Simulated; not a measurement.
# Timings for MoNF3: PBE, CCSD(T) and more

MoNF3 has 5 atoms, and is taken here as neutral and with spin multiplicity 1. A run at the CCSD(T)/def2-TZVPP level (180 basis functions) took 1.8 min, on 4 threads of an Arm Neoverse V1, building on an earlier run. Every run below took under five minutes.

Neighbour distances: Mo–F 1.85 Å, Mo–N 1.64 Å. Single points, computed with an electronic-structure code. Settings: no search from other starts; core potential; started from an earlier run. Each run used 4 threads of an Arm Neoverse V1.

| Method | Basis | Energy (hartree) | Correlation energy (hartree) | HOMO–LUMO gap (eV) | Wall time | Notes |
| --- | --- | --- | --- | --- | --- | --- |
| PBE-D4 | def2-TZVP (164 functions) | −422.52227 | – | 4.11 | 2.0 s |  |
| B97M-V | def2-TZVP (164 functions) | −422.69585 | – | 4.60 | 4.8 s |  |
| r²SCAN-D4 | def2-TZVP (164 functions) | −422.70653 | – | 4.52 | 3.6 s |  |
| HSE06-D4 | def2-TZVP (164 functions) | −422.42274 | – | 5.82 | 2.4 s |  |
| PBE0-D4 | def2-TZVP (164 functions) | −422.43746 | – | 6.61 | 2.4 s |  |
| ωB97M-V | def2-TZVP (164 functions) | −422.61303 | – | 11.26 | 7.0 s |  |
| PBE-QIDH | def2-TZVP (164 functions) | −422.30673 | – | – | 3.9 s | 4 frozen orbitals |
| MP2 | def2-TZVP (164 functions) | −422.01867 | −1.49329 | – | 2.3 s | 4 frozen orbitals |
| RPA@PBE | def2-TZVP (164 functions) | −422.49489 | −2.06683 | – | 3.0 s | 4 frozen orbitals |
| CCSD(T) | def2-TZVPP (180 functions) | −422.09041 | −1.55208 | – | 1.8 min | 4 frozen orbitals |

No ratio to PBE-D4/def2-TZVP is drawn for the higher levels, because of different settings or a start from an earlier run.

The CCSD(T)/def2-TZVPP run was launched with `dft run in.yaml --threads 4 --pin off --events-out ev --progress --plain --max-ram 3916MiB`.

Times are wall-clock times, each measured once on a shared host, where other jobs can slow it. The program was a development build of December 2026, and later builds may differ in speed. The results hold for the settings shown, and need not be converged.
